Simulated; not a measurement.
# Ge3H: results and run times by method

Ge3H has 4 atoms, and is taken here with a charge of −1 and with spin multiplicity 1. A run at the PBE0-D4/def2-TZVPD level (171 basis functions) needed 3.1 s, on 4 threads of an Arm Neoverse V2, building on an earlier run. Every run below took under ten seconds.

Neighbour distances: Ge–Ge 2.45 to 2.56 Å, Ge–H 1.75 Å. Single points, computed with an electronic-structure code. Settings: def2-TZVPD (171 functions); no search from other starts; started from an earlier run. Each one ran with 4 threads of an Arm Neoverse V2.
- PBE-D4: 1.8 s; energy −6230.75241 hartree, HOMO–LUMO gap 1.78 eV
- r²SCAN-D4: 4.0 s; energy −6231.65214 hartree, HOMO–LUMO gap 2.00 eV
- PBE0-D4: 3.1 s; energy −6230.89770 hartree, HOMO–LUMO gap 3.21 eV

No ratio to PBE-D4 is drawn for r²SCAN-D4 or PBE0-D4, because of a start from an earlier run. The highest filled level lies above zero in at least one run, where the extra charge is then held only by the finite basis.

The PBE0-D4 run was launched with `dft run in.yaml --threads 4 --pin off --events-out ev --progress --plain --max-ram 3916MiB`.

Each time is the wall time of a single run on a host shared with other jobs, which makes it rough. The program was a development build of December 2026, and later builds may differ in speed. The results hold for the settings shown, and need not be converged.
